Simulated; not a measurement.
# The cost of calculations on C2H5ClO2Si

C2H5ClO2Si (SMILES C[SiH](Cl)OC=O) has 11 atoms, and is taken here as neutral and with spin multiplicity 1. A run at the CCSD(T)/def2-SVP level (117 basis functions) finished in 10 s, on 2 threads of an AMD EPYC 9R14 (Zen 4). Every run below took under a minute.

Neighbour distances include: Si–Cl 2.07 Å, Si–O 1.72 Å, Si–C 1.86 Å, C–O 1.20 to 1.34 Å. Single points, computed with an electronic-structure code. Hardware for each run: 2 threads of an AMD EPYC 9R14 (Zen 4).
- MP2 (def2-TZVPP, 278 functions; 14 frozen orbitals): 5.7 s; energy −978.15226 hartree, correlation energy −1.09993 hartree
- CCSD(T) (def2-SVP, 117 functions; 14 frozen orbitals): 10 s; energy −977.44517 hartree, correlation energy −0.93186 hartree

No ratio is drawn from the two times, since the runs differ in settings.

Another geometry was used too. Neighbour distances include: Si–Cl 2.00 Å, Si–O 1.68 Å, Si–C 1.89 Å, C–O 1.19 to 1.31 Å. Single point, computed with an electronic-structure code. Settings: def2-SVP (117 functions); no search from other starts. r²SCAN-D4 took 1.4 s on 2 threads of an AMD EPYC 9R14 (Zen 4). Result: energy −978.88826 hartree.

The CCSD(T)/def2-SVP run was launched with `dft run input.yaml --threads 2 --pin off --max-ram 4350MiB --events-out events.jsonl --progress --plain --runs-dir runs`.

Times are wall-clock times, each measured once on a shared host, where other jobs can slow it. The program was a development build of December 2026, and later builds may differ in speed. Unless noted, its times include a search for a lower state from other starts. The results hold for the settings shown, and need not be converged.
